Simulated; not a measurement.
# What PBE and r²SCAN cost for YIn

The system is a crystal of composition YIn. A relaxation of cell and atoms at the r²SCAN level (2 atoms, 6×6×6 k mesh) took 5.9 s, on 1 thread of a virtual AMD Turin (Zen 5). Every run below took under ten seconds.

Starting cell: 2 atoms, space group Fm-3m, edges of 4.219 Å, angles of 60°, 26.55 Å³ per atom. Relaxations of cell and atoms, computed with an electronic-structure code. Settings: a 6×6×6 k mesh; no spin polarisation.
- PBE (plane waves to 420 eV with PAW): 5.6 s on 1 thread of an Arm Neoverse N1; relaxed volume 30.63 Å³/atom, no gap
- r²SCAN (plane waves to 500 eV with PAW): 5.9 s on 1 thread of a virtual AMD Turin (Zen 5); relaxed volume 30.63 Å³/atom, no gap

No cost ratio is given, since the runs differ in hardware and settings.

The r²SCAN run was launched with `dft run input.yaml --threads 1 --pin off --max-ram 3072MiB --backend cpu --events-out ev --progress --plain --runs-dir out`.

Each time is the wall time of a single run on a shared host, where other jobs can slow it. The program was a development build of December 2026, and later builds may differ in speed. Results belong to these settings; their convergence is not shown here.
